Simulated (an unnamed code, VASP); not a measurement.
# Timings for InSi15C15: PBE, HSE06 and more

The system is a supercell of composition InSi15C15 with a charge of +1 per cell. A run at the HSE06 level (31 atoms, 1×1×1 shifted k mesh) needed 4.3 min in VASP, with 1 MPI rank on an Intel Xeon.

Cell: 31 atoms, edges of 6.188, 6.188 and 10.129 Å, angles of 90°, 90° and 120°, 10.83 Å³ per atom. Single points with forces, stress and fields on a grid, computed with VASP 6.6.1. Settings: a 1×1×1 shifted k mesh; no spin polarisation; symmetry off. Hardware for each run: 1 MPI rank on an Intel Xeon.

| Method | Basis | Largest force (eV/Å) | Wall time | Notes |
| --- | --- | --- | --- | --- |
| PBE | PAW (C, In_d, Si), 520 eV | 0.021 | 86 s |  |
| r²SCAN | PAW (C, In_d, Si), 580 eV | 0.148 | 4.7 min |  |
| HSE06 | PAW (C, In_d, Si), 520 eV | 0.318 | 4.3 min | PRECFOCK = Fast |

No ratio to PBE is drawn for r²SCAN or HSE06, since the runs differ in settings. The times of r²SCAN and HSE06 include a first step with PBE, which took 78 s and 80 s.

The cell is the same as above. Single points with forces, computed with the unnamed code. Settings: a 1×1×1 shifted k mesh; no spin polarisation. Each run used one NVIDIA H100 GPU and 2 threads of an AMD EPYC 7R13 (Zen 3).

| Method | Basis | Gap (eV) | Largest force (eV/Å) |
| --- | --- | --- | --- |
| PBE | PAW (an earlier set), 550 eV | 1.94 | 0.018 |
| r²SCAN | PAW (an earlier set), 500 eV | 2.17 | 0.124 |

Each step of the HSE06 run was launched with `mpirun -np 1 vasp_std > vasp.out`.

Each time is the wall time of a single run on a host shared with other jobs, which makes it rough. Gaps lie between the cell's highest filled and lowest empty level on the k mesh. The 1×1×1 mesh is coarse, and a denser one would cost more. The results hold for the settings shown, and need not be converged.
